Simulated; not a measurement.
# Timings for Si2H4OF2: SVWN5, RPA@HF and more

Si2H4OF2 has 9 atoms, and is taken here with a charge of +1 and with spin multiplicity 2. A run at the RPA@HF/def2-SVPD level (149 basis functions) took 45 s, on 4 threads of an Intel Xeon Platinum 8375C (Ice Lake). Every run below took under a minute.

Neighbour distances: Si–F 1.58 Å, Si–O 1.60 to 1.64 Å, Si–H 1.46 to 1.48 Å. Single points, computed with an electronic-structure code. Settings: unrestricted. Each one ran with 4 threads of an Intel Xeon Platinum 8375C (Ice Lake).

| Method | Basis | Energy (hartree) | Correlation energy (hartree) | Wall time | Notes |
| --- | --- | --- | --- | --- | --- |
| SVWN5 | def2-mTZVPP (146 functions) | −852.10233 | – | 11 s | also forces |
| MP2 | def2-mTZVPP (146 functions) | −854.66476 | −0.77983 | 33 s | 13 frozen orbitals |
| RPA@HF | def2-SVPD (149 functions) | −854.19430 | −0.85039 | 45 s | 13 frozen orbitals |

No ratio to SVWN5/def2-mTZVPP is drawn for MP2/def2-mTZVPP or RPA@HF/def2-SVPD, since the runs differ in settings.

Another geometry was used too. Neighbour distances: Si–F 1.61 Å, Si–O 1.62 to 1.67 Å, Si–H 1.47 to 1.49 Å. Single point, run with an electronic-structure code. Settings: def2-TZVPD (242 functions); unrestricted. PBE0 took 51 s on 1 thread of an Intel Xeon 6975P-C (Granite Rapids). Result: energy −855.72397 hartree.

The RPA@HF/def2-SVPD run was launched with `dft run in.yaml --threads 4 --pin off --events-out ev --progress --plain --max-ram 10444MiB`.

Each time is the wall time of a single run on a shared host, where other jobs can slow it. The program was a development build of December 2026, and later builds may differ in speed. Unless noted, its times include a search for a lower state from other starts. Results belong to these settings; their convergence is not shown here.
